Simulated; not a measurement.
# PH2O: results and run times by method

PH2O has 4 atoms, and is taken here with a charge of +1 and with spin multiplicity 3, which need not be its ground state. A run at the CCSDT(Q)/cc-pVDZ level (42 basis functions) finished in 49 s, on 1 thread of an Intel Xeon at 2.5 GHz. Every run below took under five minutes.

Neighbour distances: P–O 1.49 Å, P–H 1.40 Å. Single points, computed with an electronic-structure code. Hardware for each run: 1 thread of an Intel Xeon at 2.5 GHz.

| Method | Basis | Energy (hartree) | Correlation energy (hartree) | Wall time | Notes |
| --- | --- | --- | --- | --- | --- |
| PBE | cc-pVDZ (42 functions) | −417.05344 | – | 3.9 s | unrestricted |
| r²SCAN | cc-pVDZ (42 functions) | −417.23163 | – | 4.3 s | unrestricted; also forces |
| HF | cc-pVDZ (42 functions) | −416.34027 | – | 9.2 s | unrestricted |
| B3LYP | cc-pVDZ (42 functions) | −417.30801 | – | 2.7 s | unrestricted |
| CAM-B3LYP | cc-pVDZ (42 functions) | −417.26860 | – | 3.5 s | unrestricted |
| HSE06 | cc-pVDZ (42 functions) | −417.07148 | – | 3.5 s | unrestricted |
| B2PLYP | cc-pVDZ (42 functions) | −417.09180 | – | 9.0 s | 6 frozen orbitals; unrestricted |
| MP2 | cc-pVDZ (42 functions) | −416.57874 | −0.23847 | 3.3 s | 6 frozen orbitals; unrestricted |
| RPA@PBE | cc-pVDZ (42 functions) | −416.75301 | −0.45587 | 5.5 s | 6 frozen orbitals; unrestricted |
| FIC-NEVPT4(SD)(4,4) | 6-31G (26 functions) | −416.35838 | – | 4.2 s | frozen core; restricted open-shell |
| CCSD(T) | cc-pVDZ (42 functions) | −416.62029 | −0.28002 | 17 s | 6 frozen orbitals; unrestricted; also forces |
| CCSDT(Q) | cc-pVDZ (42 functions) | −416.62211 | −0.28184 | 49 s | 6 frozen orbitals; unrestricted |
| CCSDTQ | STO-3G (16 functions) | −412.31655 | −0.08366 | 67 s | 6 frozen orbitals; restricted open-shell; no search from other starts; scalar-relativistic |

No ratio to PBE/cc-pVDZ is drawn for the higher levels, because of different settings or searches for a lower state. CCSDT(Q)/cc-pVDZ lies 1.82 millihartree below CCSD(T)/cc-pVDZ. A busy host probably lengthened the run of HF/cc-pVDZ.

The CCSDT(Q)/cc-pVDZ run was launched with `dft run in.yaml --threads 1 --pin off --events-out ev --progress --plain --max-ram 2393MiB`.

Each time is the wall time of a single run on a host shared with other jobs, which makes it rough. The times of the program are those of a development build of December 2026. Unless noted, its times include a search for a lower state from other starts. Results belong to these settings; their convergence is not shown here.
